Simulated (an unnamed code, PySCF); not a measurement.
# Timings for C6H5NS: CCSD(T) and more

C6H5NS (SMILES CC#Cc1ccsn1) has 13 atoms, and is taken here as neutral and with spin multiplicity 1. A run at the CCSD(T)/def2-SVP level (141 basis functions) took 12 s in the unnamed code, on 4 threads of an Intel Xeon 6975P-C (Granite Rapids).

Neighbour distances include: N–S 1.62 Å, C–S 1.72 Å, C–N 1.32 Å, C–C 1.20 to 1.44 Å. TDDFT calculations with polarisability, run with PySCF 2.14.0 (with in-house routines). Settings: density fitting. Each run used 1 thread of an Arm Neoverse N1.

| Method | Basis | Lowest singlet excitation (eV) | HOMO–LUMO gap (eV) | Notes |
| --- | --- | --- | --- | --- |
| BP86 | def2-SVP (141 functions) | 4.59 | 3.87 | 1 singlet |
| PBE0 | def2-SVPD (207 functions) | 4.99 | 5.63 | 6 singlets and 2 triplets |

Another geometry was used too. Neighbour distances include: N–S 1.66 Å, C–S 1.72 Å, C–N 1.33 Å, C–C 1.21 to 1.46 Å. Single points, computed with the unnamed code. Each run used 4 threads of an Intel Xeon 6975P-C (Granite Rapids).

| Method | Basis | Energy (hartree) | Correlation energy (hartree) | Wall time | Notes |
| --- | --- | --- | --- | --- | --- |
| MP2 | def2-TZVPP (329 functions) | −683.44864 | −1.31449 | 7.5 s | 12 frozen orbitals |
| CCSD(T) | def2-SVP (141 functions) | −682.83471 | −1.16487 | 12 s | 12 frozen orbitals |

No ratio is drawn from the two times, since the runs differ in settings.

Neighbour distances include: N–S 1.62 Å, C–S 1.72 Å, C–N 1.32 Å, C–C 1.20 to 1.44 Å. Single point, computed with the unnamed code. Settings: def2-SVP (141 functions); no search from other starts. r²SCAN-D4 took 0.97 s on 4 threads of an Intel Xeon 6975P-C (Granite Rapids). Result: energy −683.98465 hartree.

The CCSD(T)/def2-SVP run was launched with `dft run input.yaml --threads 4 --pin off --max-ram 7830MiB --events-out events.jsonl --progress --plain --runs-dir runs`.

Each time is the wall time of a single run on a shared host, where other jobs can slow it. The unnamed code was a development build of December 2026, and later builds may differ in speed. Unless noted, its times include a search for a lower state from other starts. Results belong to these settings; their convergence is not shown here.
